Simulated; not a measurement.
How long does HSE06 take for Cd5In11Sb11Te5?

The system is an interface cell of composition Cd5In11Sb11Te5. A run at the HSE06 level (32 atoms, 4×3×1 k mesh) finished in 53 s, on one NVIDIA H100 GPU and 11 threads of an AMD EPYC 7R13 (Zen 3). Every run below took under a minute.

Cell: 32 atoms, edges of 4.610, 6.520 and 36.816 Å, angles of 90°. Single point with forces, populations and analysis of states, computed with an electronic-structure code. Settings: plane waves to 420 eV with PAW; a 4×3×1 k mesh; no spin polarisation. HSE06 took 53 s on one NVIDIA H100 GPU and 11 threads of an AMD EPYC 7R13 (Zen 3). Result: gap 0.52 eV, largest force 0.104 eV/Å.

Another structure of this composition, at the start: 32 atoms, edges of 4.610, 6.520 and 36.788 Å, angles of 90°. Relaxation of the atoms and part of the cell, computed with an electronic-structure code. Further output: populations and fields on a grid. Settings: plane waves to 420 eV with PAW; a 6×4×1 k mesh; no spin polarisation. PBEsol took 17 s on one NVIDIA H100 GPU and 11 threads of an AMD EPYC 7R13 (Zen 3). Result: gap 0.05 eV.

The HSE06 run was launched with:
    dft run in.yaml --threads 11 --pin off --max-ram 102600MiB --runs-dir r --events-out ev --progress --plain --backend cuda --devices 0, --max-vram 75GiB

Each time is the wall time of a single run on a shared host, where other jobs can slow it. Other jobs may have used the GPU too. The times of the program are those of a development build of December 2026. Gaps lie between the cell's highest filled and lowest empty level on the k mesh. Results belong to these settings; their convergence is not shown here.
